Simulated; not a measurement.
# The cost of calculations on C2H4AlI

C2H4AlI has 8 atoms, and is taken here as neutral and with spin multiplicity 1. A run at the r²SCAN-D4/def2-SVP level (92 basis functions) finished in 6.0 s, on 1 thread of an AMD EPYC (Zen 3).

Neighbour distances: Al–I 2.52 Å, C–C 1.20 Å, Al–H 1.54 Å, C–H 1.06 Å. No bond of normal length joins C2H2 and AlH2I, which come within 2.52 Å. Single points, run with an electronic-structure code. Each one ran with 1 thread of an AMD EPYC (Zen 3).

| Method | Basis | Energy (hartree) | Wall time | Notes |
| --- | --- | --- | --- | --- |
| r²SCAN-D4 | def2-SVP (92 functions) | −618.61140 | 6.0 s | no search from other starts; core potential |
| HF | STO-3G (50 functions) | −7166.79117 | 2.1 s |  |

No cost ratio is given, since the runs differ in settings.

The r²SCAN-D4/def2-SVP run was launched with `dft run input.yaml --threads 1 --pin off --max-ram 2610MiB --events-out events.jsonl --progress --plain --runs-dir runs`.

Times are wall-clock times, each measured once on a host shared with other jobs, which makes it rough. The times of the program are those of a development build of December 2026. Unless noted, its times include a search for a lower state from other starts. Results belong to these settings; their convergence is not shown here.
